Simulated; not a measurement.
What r²SCAN and CCSD(T) cost for KSiO

KSiO (SMILES [O+]1=[Si][K-]1) has 3 atoms, and is taken here as neutral and with spin multiplicity 2. A run at the CCSD(T)/def2-TZVPP level (106 basis functions) finished in 33 s, on 2 threads of an Intel Xeon at 2.5 GHz (Skylake/Cascade Lake).

Neighbour distances: K–Si 3.22 Å, K–O 2.45 Å, Si–O 1.56 Å. Single points, run with an electronic-structure code. Settings: unrestricted. Each one ran with 2 threads of an Intel Xeon at 2.5 GHz (Skylake/Cascade Lake).

Method   Basis                       Energy (hartree)  Correlation energy (hartree)  Dipole (D)  Wall time  Notes
PBE0     def2-TZVPD (119 functions)  −964.33281        –                             7.28        17 s       also forces
CCSD(T)  def2-TZVPP (106 functions)  −963.54671        −0.52947                      –           33 s       11 frozen orbitals

No cost ratio is given, since the runs differ in settings.

Another geometry was used too. Neighbour distances: K–Si 3.01 Å, K–O 2.39 Å, Si–O 1.53 Å. Single point, run with an electronic-structure code. Settings: def2-SVP (56 functions); unrestricted; no search from other starts. r²SCAN-D4 took 3.3 s on 2 threads of an Intel Xeon at 2.5 GHz (Skylake/Cascade Lake). Result: energy −964.32542 hartree.

The CCSD(T)/def2-TZVPP run was launched with:
    dft run input.yaml --threads 2 --pin off --max-ram 4350MiB --events-out events.jsonl --progress --plain --runs-dir runs

Each time is the wall time of a single run on a host shared with other jobs, which makes it rough. The program was a development build of December 2026, and later builds may differ in speed. Unless noted, its times include a search for a lower state from other starts. The results hold for the settings shown, and need not be converged.
